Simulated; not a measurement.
How long does HSE06 take for Cs8Pb7Cl24?

The system is a supercell of composition Cs8Pb7Cl24 with a charge of −2 per cell. A run at the HSE06 level (39 atoms, 1×1×1 shifted k mesh) needed 12 s, on one NVIDIA GB200 GPU and 8 threads of an Arm Neoverse V2. Every run below took under a minute.

Cell: 39 atoms, edges of 11.234 Å, angles of 90°, 36.36 Å³ per atom. Single point with forces, populations and analysis of states, computed with an electronic-structure code. Settings: plane waves to 420 eV with PAW; a 1×1×1 shifted k mesh; no spin polarisation; symmetry off. HSE06 took 12 s on one NVIDIA GB200 GPU and 8 threads of an Arm Neoverse V2. Result: gap 4.47 eV, largest force 0.070 eV/Å.

Starting cell: 39 atoms, edges of 11.234 Å, angles of 90°, 36.36 Å³ per atom. Its atoms' positions may differ from those above. Relaxation of the atoms, run with an electronic-structure code. Further output: populations. Settings: plane waves to 420 eV with PAW; a 1×1×1 shifted k mesh; no spin polarisation; symmetry off. PBEsol took 10 s on one NVIDIA GB200 GPU and 8 threads of an Arm Neoverse V2. Result: gap 3.48 eV.

The HSE06 run was launched with:
    dft run in.yaml --threads 8 --pin off --max-ram 118750MiB --runs-dir r --events-out ev --progress --plain --backend cuda --devices 0, --max-vram 170GiB

Each time is the wall time of a single run on a shared host, where other jobs can slow it. Other jobs may have used the GPU too. The times of the program are those of a development build of December 2026. Gaps lie between the cell's highest filled and lowest empty level on the k mesh. The results hold for the settings shown, and need not be converged.
